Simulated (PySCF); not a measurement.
# How long does PBE0 take for CH6CuSSi?

CH6CuSSi has 10 atoms, and is taken here with a charge of +1 and with spin multiplicity 1. An NMR calculation at the PBE0/pcSseg-1 level (140 basis functions) took 12 s in PySCF, on 1 thread of an Arm Neoverse V2.

Neighbour distances include: Cu–S 2.20 Å, Si–S 2.22 Å, C–S 1.83 Å, Si–H 1.48 to 1.49 Å. NMR calculation, computed with PySCF 2.14.0 (with in-house routines). Settings: pcSseg-1 (140 functions); density fitting. PBE0 took 12 s on 1 thread of an Arm Neoverse V2. Result: mean C shielding 165.0 ppm, mean H shielding 27.40 ppm, HOMO–LUMO gap 5.25 eV.

The geometry is the same as above. Single point, run with PySCF 2.14.0 (with in-house routines). Settings: def2-TZVP (186 functions); density fitting. ωB97X-D3(BJ) took 13 s on 1 thread of an Arm Neoverse V2. Result: energy −2369.78421 hartree, HOMO–LUMO gap 9.54 eV.

Each time is the wall time of a single run on a shared host, where other jobs can slow it. The results hold for the settings shown, and need not be converged.
